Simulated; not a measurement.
# Timings for CH4NTe: r²SCAN, CCSD(T) and more

CH4NTe (SMILES C1[NH2+][Te]1) has 7 atoms, and is taken here with a charge of +1 and with spin multiplicity 1. A run at the CCSD(T)/def2-TZVP level (136 basis functions) finished in 27 s, on 2 threads of an Intel Xeon at 2.5 GHz (Skylake/Cascade Lake). Every run below took under a minute.

Neighbour distances include: N–Te 2.16 Å, C–Te 2.16 Å, C–N 1.44 Å, N–H 1.02 Å. Single points, run with an electronic-structure code. Each one ran with 2 threads of an Intel Xeon at 2.5 GHz (Skylake/Cascade Lake).

| Method | Basis | Energy (hartree) | Wall time | Notes |
| --- | --- | --- | --- | --- |
| r²SCAN-D4 | def2-SVP (74 functions) | −362.94924 | 2.3 s | no search from other starts; core potential |
| HF | STO-3G (41 functions) | −6640.38271 | 0.98 s |  |

No cost ratio is given, since the runs differ in settings.

Another geometry was used too. Neighbour distances include: N–Te 2.14 Å, C–Te 2.13 Å, C–N 1.45 Å, N–H 1.02 Å. Single point, computed with an electronic-structure code. Settings: def2-TZVP (136 functions); core potential. CCSD(T) (6 frozen orbitals) took 27 s on 2 threads of an Intel Xeon at 2.5 GHz (Skylake/Cascade Lake). Result: energy −362.24418 hartree, correlation energy −0.84595 hartree.

The CCSD(T)/def2-TZVP run was launched with `dft run input.yaml --threads 2 --pin off --max-ram 4350MiB --events-out events.jsonl --progress --plain --runs-dir runs`.

Each time is the wall time of a single run on a host shared with other jobs, which makes it rough. The times of the program are those of a development build of December 2026. Unless noted, its times include a search for a lower state from other starts. Results belong to these settings; their convergence is not shown here.
